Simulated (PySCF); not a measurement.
The cost of calculations on AsP3S3

AsP3S3 has 7 atoms, and is taken here as neutral and with spin multiplicity 1. An NMR calculation at the PBE0/pcSseg-1 level (185 basis functions) took 34 s in PySCF, on 1 thread of an Arm Neoverse V2. Every run below took under a minute.

Neighbour distances: As–S 2.25 Å, P–S 2.09 Å, P–P 2.26 Å. NMR calculations, computed with PySCF 2.14.0 (with in-house routines). Settings: pcSseg-1 (185 functions); density fitting. Each one ran with 1 thread of an Arm Neoverse V2.

Method   HOMO–LUMO gap (eV)  Wall time  Notes
PBE0     5.08                34 s       also field gradients and fields on a grid
ωB97X-D  8.46                37 s

No cost ratio is given, since the runs differ in settings.

Each time is the wall time of a single run on a shared host, where other jobs can slow it. Results belong to these settings; their convergence is not shown here.
